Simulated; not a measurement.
# What revPBE and r²SCAN cost for CH9BSi2

CH9BSi2 (SMILES BC[SiH2][SiH3]) has 13 atoms, and is taken here as neutral and with spin multiplicity 3, which need not be its ground state. A run at the r²SCAN-D4/def2-SVP level (109 basis functions) needed 11 s, on 2 threads of an Intel Xeon at 2.5 GHz (Skylake/Cascade Lake).

Neighbour distances include: Si–Si 2.34 Å, Si–C 1.91 Å, B–C 1.53 Å, Si–H 1.49 Å. Single point with forces, run with an electronic-structure code. Settings: def2-SVP (109 functions); restricted open-shell. revPBE-D3(BJ)-ATM took 11 s on 4 threads of an Arm Neoverse V2. Result: energy −646.79456 hartree, dipole 1.81 D.

Another geometry was used too. Neighbour distances include: Si–Si 2.32 Å, Si–C 1.93 Å, B–C 1.54 Å, Si–H 1.46 to 1.47 Å. Single point, run with an electronic-structure code. Settings: def2-SVP (109 functions); unrestricted; no search from other starts. r²SCAN-D4 took 11 s on 2 threads of an Intel Xeon at 2.5 GHz (Skylake/Cascade Lake). Result: energy −646.81182 hartree.

The r²SCAN-D4 run was launched with `dft run input.yaml --threads 2 --pin off --max-ram 4350MiB --events-out events.jsonl --progress --plain --runs-dir runs`.

Each time is the wall time of a single run on a host shared with other jobs, which makes it rough. The program was a development build of December 2026, and later builds may differ in speed. Unless noted, its times include a search for a lower state from other starts. The results hold for the settings shown, and need not be converged.
